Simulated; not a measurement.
# What PBEsol and HSE06 cost for BaZn47O48

The system is a supercell of composition BaZn47O48 with a charge of +1 per cell. A relaxation of the atoms at the HSE06 level (96 atoms, 1×1×1 shifted k mesh) finished in 3.3 min, on one NVIDIA GB300 GPU and 8 threads of an Arm Neoverse V2. Every run below took under five minutes.

Starting cell: 96 atoms, edges of 9.690, 11.189 and 10.429 Å, angles of 90°, 11.78 Å³ per atom. Relaxation of the atoms, computed with an electronic-structure code. Further output: populations and analysis of states. Settings: plane waves to 420 eV with PAW; a 1×1×1 shifted k mesh; spin-polarised; symmetry off. HSE06 took 3.3 min on one NVIDIA GB300 GPU and 8 threads of an Arm Neoverse V2. Result: gap 0.31 eV, net moment 1.00 μB.

At one k point in this cell, the results of HSE06 may be off.

Starting cell: 96 atoms, edges of 9.690, 11.189 and 10.429 Å, angles of 90°, 11.78 Å³ per atom. Its atoms' positions may differ from those above. Relaxation of the atoms, computed with an electronic-structure code. Further output: populations. Settings: plane waves to 420 eV with PAW; a 1×1×1 shifted k mesh; spin-polarised; symmetry off. PBEsol took 19 s on one NVIDIA GB300 GPU and 8 threads of an Arm Neoverse V2. Result: gap 0.02 eV, net moment 0.55 μB.

The HSE06 run was launched with `dft run in.yaml --threads 8 --pin off --max-ram 118750MiB --runs-dir r --events-out ev --progress --plain --backend cuda --devices 0,`.

Times are wall-clock times, each measured once on a host shared with other jobs, which makes it rough. Other jobs may have used the GPU too. The times of the program are those of a development build of December 2026. With spin, its times can include a search for a lower state. Gaps lie between the cell's highest filled and lowest empty level on the k mesh. Results belong to these settings; their convergence is not shown here.
